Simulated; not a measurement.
The cost of calculations on C7H6O

C7H6O (SMILES C=C1C=CC(=O)C=C1) has 14 atoms, and is taken here as neutral and with spin multiplicity 1. A run at the B2PLYP/def2-TZVPP level needed 28 s, on 4 threads of an Intel Xeon at 2.5 GHz (Skylake/Cascade Lake).

Neighbour distances: C–O 1.22 Å, C–C 1.34 to 1.47 Å, C–H 1.08 to 1.09 Å. Single points, run with an electronic-structure code. Settings: def2-TZVPP. Hardware for each run: 4 threads of an Intel Xeon at 2.5 GHz (Skylake/Cascade Lake).

Method     Energy (hartree)  Wall time  Notes
LDA        −342.64532        5.5 s
PBE-D4     −345.25702        7.5 s
r²SCAN-D4  −345.47972        11 s
B3LYP-D4   −345.70065        11 s
PBE0-D4    −345.27384        10 s
ωB97M-V    −345.53882        24 s
B2PLYP     −345.38403        28 s       8 frozen orbitals

At the same numerical settings on the same kind of machine, r²SCAN-D4 took about 1.5 times as long as PBE-D4, ωB97M-V about 3.1 times and B2PLYP about 3.8 times.

The B2PLYP run was launched with:
    dft run input.yaml --threads 4 --pin off --max-ram 10240MiB --backend cpu --events-out ev --progress --plain --runs-dir out

Times are wall-clock times, each measured once on a shared host, where other jobs can slow it. The program was a development build of December 2026, and later builds may differ in speed. Unless noted, its times include a search for a lower state from other starts. The results hold for the settings shown, and need not be converged.
